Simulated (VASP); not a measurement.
# The cost of calculations on Ca7YF16

The system is a supercell of composition Ca7YF16 with a charge of +1 per cell. A run at the r²SCAN level (24 atoms, 3×3×3 k mesh) finished in 27 min in VASP, with 1 MPI rank on an Intel Xeon Platinum 8375C (Ice Lake).

Cell: 24 atoms, edges of 7.724 Å, angles of 60°, 13.58 Å³ per atom. Single points with forces and stress, run with VASP 6.6.1. Settings: plane waves to 520 eV with PAW (Ca_sv, F, Y_sv); a 3×3×3 k mesh; no spin polarisation. Each run used 1 MPI rank on an Intel Xeon Platinum 8375C (Ice Lake).
- PBE: 3.8 min; largest force 0.042 eV/Å
- r²SCAN (also field gradients): 27 min; largest force 0.050 eV/Å

No ratio is drawn from the two times, since the runs differ in settings. The time of r²SCAN includes a first step with PBE, which took 6.2 min.

Each step of the r²SCAN run was launched with `mpirun -np 1 vasp_std > vasp.out`.

Each time is the wall time of a single run on a shared host, where other jobs can slow it. Results belong to these settings; their convergence is not shown here.
